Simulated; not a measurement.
# Timings for C4H10MgO: r²SCAN, CCSD(T) and more

C4H10MgO has 16 atoms, and is taken here as neutral and with spin multiplicity 3, which need not be its ground state. A run at the CCSD(T)/def2-SVP level (138 basis functions) took 4.4 min, on 2 threads of an Arm Neoverse V1. Every run below took under five minutes.

Neighbour distances: Mg–O 1.84 Å, C–O 1.39 Å, C–C 1.53 Å, C–H 1.10 Å. No bond of normal length joins C4H9MgO and H, which come within 2.04 Å. Single points, computed with an electronic-structure code. Settings: unrestricted. Hardware for each run: 2 threads of an Arm Neoverse V1.

| Method | Basis | Energy (hartree) | Correlation energy (hartree) | Wall time | Notes |
| --- | --- | --- | --- | --- | --- |
| MP2 | def2-TZVPP (327 functions) | −432.92240 | −1.13540 | 29 s | 6 frozen orbitals |
| CCSD(T) | def2-SVP (138 functions) | −432.33723 | −0.88003 | 4.4 min | 6 frozen orbitals |

No ratio is drawn from the two times, since the runs differ in settings.

Another geometry was used too. Neighbour distances: Mg–O 1.80 Å, C–O 1.36 Å, C–C 1.54 to 1.55 Å, C–H 1.09 Å. No bond of normal length joins C4H9MgO and H, which come within 2.40 Å. Single point, computed with an electronic-structure code. Settings: def2-SVP (138 functions); unrestricted; no search from other starts. r²SCAN-D4 took 9.9 s on 2 threads of an Arm Neoverse V1. Result: energy −433.26195 hartree.

The CCSD(T)/def2-SVP run was launched with `dft run input.yaml --threads 2 --pin off --max-ram 6090MiB --events-out events.jsonl --progress --plain --runs-dir runs`.

Times are wall-clock times, each measured once on a host shared with other jobs, which makes it rough. The times of the program are those of a development build of December 2026. Unless noted, its times include a search for a lower state from other starts. Results belong to these settings; their convergence is not shown here.
